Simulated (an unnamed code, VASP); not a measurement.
# What r²SCAN cost for Rh2AlSb3

The system is a crystal of composition Rh2AlSb3. A relaxation of cell and atoms at the r²SCAN+rVV10 level (6 atoms, 6×6×6 k mesh) finished in 4.0 min in the unnamed code, on 2 threads of an Arm Neoverse V2.

Starting cell: 6 atoms, space group Imm2, edges of 5.501 Å, angles of 94.3°, 118.4° and 116.7°, 20.28 Å³ per atom. Relaxation of cell and atoms, computed with the unnamed code. Further output: fields on a grid. Settings: plane waves to 500 eV with PAW; a 6×6×6 k mesh; no spin polarisation. r²SCAN+rVV10 took 4.0 min on 2 threads of an Arm Neoverse V2. Result: relaxed volume 20.52 Å³/atom, no gap.

The cell is the same as at the start above. Single point with forces, stress and fields on a grid, run with VASP 6.6.1. Settings: plane waves to 520 eV with PAW (Al, Rh_pv, Sb); a 6×6×6 k mesh; no spin polarisation; PBEsol. Result: no gap, pressure 0.0 GPa, largest force 0.040 eV/Å.

The r²SCAN+rVV10 run was launched with `dft run input.yaml --threads 2 --pin off --max-ram 2211MiB --backend cpu --events-out ev --progress --plain --runs-dir out`.

Times are wall-clock times, each measured once on a host shared with other jobs, which makes it rough. The unnamed code was a development build of December 2026, and later builds may differ in speed. The results hold for the settings shown, and need not be converged.
